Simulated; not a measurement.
# What PBE and r²SCAN cost for Ba6Y2Ti4O17

The system is a periodic cell of composition Ba6Y2Ti4O17. A run at the r²SCAN level (58 atoms, 4×4×1 k mesh) took 4.6 min, on 1 thread of an Intel Xeon Gold 6455B (Sapphire Rapids). Every run below took under five minutes.

Cell: 58 atoms, space group P6_3/mmc, edges of 6.002, 6.002 and 30.020 Å, angles of 90°, 90° and 120°, 16.15 Å³ per atom. Single points with forces, stress, populations and field gradients, computed with an electronic-structure code. Settings: a 4×4×1 k mesh; no spin polarisation. Hardware for each run: 1 thread of an Intel Xeon Gold 6455B (Sapphire Rapids).

| Method | Basis | Gap (eV) | Pressure (GPa) | Largest force (eV/Å) | Wall time | Notes |
| --- | --- | --- | --- | --- | --- | --- |
| PBE | PAW, 420 eV | 2.72 | −1.5 | 0.135 | 78 s |  |
| r²SCAN | PAW, 500 eV | 3.11 | −3.9 | 0.312 | 4.6 min | also fields on a grid |

No cost ratio is given, since the runs differ in settings.

The r²SCAN run was launched with `dft run input.yaml --threads 1 --pin off --max-ram 3072MiB --backend cpu --events-out ev --progress --plain --runs-dir out`.

Times are wall-clock times, each measured once on a shared host, where other jobs can slow it. The times of the program are those of a development build of December 2026. Gaps are read on the k mesh, which can miss the band edges. The results hold for the settings shown, and need not be converged.
